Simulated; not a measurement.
# How long does CCSD(T) take for C5H4FNS2?

C5H4FNS2 (SMILES N#CC1SCC(F)C1=S) has 13 atoms, and is taken here as neutral and with spin multiplicity 1. A run at the CCSD(T)/def2-SVP level (154 basis functions) needed 2.2 min, on 2 threads of an Intel Xeon at 2.5 GHz (Skylake/Cascade Lake). Every run below took under five minutes.

Neighbour distances include: C–S 1.61 to 1.86 Å, C–F 1.37 Å, C–N 1.16 Å, C–C 1.46 to 1.54 Å. Single points, run with an electronic-structure code. Each run used 2 threads of an Intel Xeon at 2.5 GHz (Skylake/Cascade Lake).
- MP2 (def2-TZVPP, 357 functions; 17 frozen orbitals): 72 s; energy −1142.29331 hartree, correlation energy −1.57156 hartree
- CCSD(T) (def2-SVP, 154 functions; 17 frozen orbitals): 2.2 min; energy −1141.39750 hartree, correlation energy −1.35609 hartree

No cost ratio is given, since the runs differ in settings.

Another geometry was used too. Neighbour distances include: C–S 1.61 to 1.85 Å, C–F 1.36 Å, C–N 1.14 Å, C–C 1.44 to 1.52 Å. Single point, run with an electronic-structure code. Settings: def2-SVP (154 functions); no search from other starts. r²SCAN-D4 took 7.5 s on 2 threads of an Intel Xeon at 2.5 GHz (Skylake/Cascade Lake). Result: energy −1143.11560 hartree, HOMO–LUMO gap 2.28 eV.

The CCSD(T)/def2-SVP run was launched with `dft run input.yaml --threads 2 --pin off --max-ram 5220MiB --events-out events.jsonl --progress --plain --runs-dir runs`.

Each time is the wall time of a single run on a host shared with other jobs, which makes it rough. The program was a development build of December 2026, and later builds may differ in speed. Unless noted, its times include a search for a lower state from other starts. The results hold for the settings shown, and need not be converged.
